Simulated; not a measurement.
# Timings for Cd4H14S4: PBE and PBE0

Cd4H14S4 has 22 atoms, and is taken here as neutral and with spin multiplicity 3, which need not be its ground state. A run at the PBE0-D4/def2-TZVP level (392 basis functions) finished in 25 s, on one NVIDIA H100 GPU and 2 threads of an AMD EPYC 7R13 (Zen 3).

Neighbour distances include: Cd–Cd 3.06 to 3.16 Å, Cd–S 2.54 to 3.07 Å, Cd–H 1.69 to 1.90 Å, S–H 1.36 to 1.45 Å. No bond of normal length joins Cd4H12S4 and H2, which come within 2.40 Å. Single points, run with an electronic-structure code. Settings: def2-TZVP (392 functions); unrestricted; no search from other starts; core potential. Hardware for each run: one NVIDIA H100 GPU and 2 threads of an AMD EPYC 7R13 (Zen 3).

| Method | Energy (hartree) | Wall time | Notes |
| --- | --- | --- | --- |
| PBE-D4 | −2271.45200 | 20 s | started from an earlier run |
| PBE0-D4 | −2271.52625 | 25 s |  |

No ratio is drawn from the two times, since the runs differ in settings.

The PBE0-D4 run was launched with `dft run in.yaml --threads 2 --pin off --events-out ev --progress --plain --max-ram 20480MiB --backend cuda --devices 0, --max-vram 18GiB`.

Each time is the wall time of a single run on a shared host, where other jobs can slow it. Other jobs may have used the GPU too. The times of the program are those of a development build of December 2026. Results belong to these settings; their convergence is not shown here.
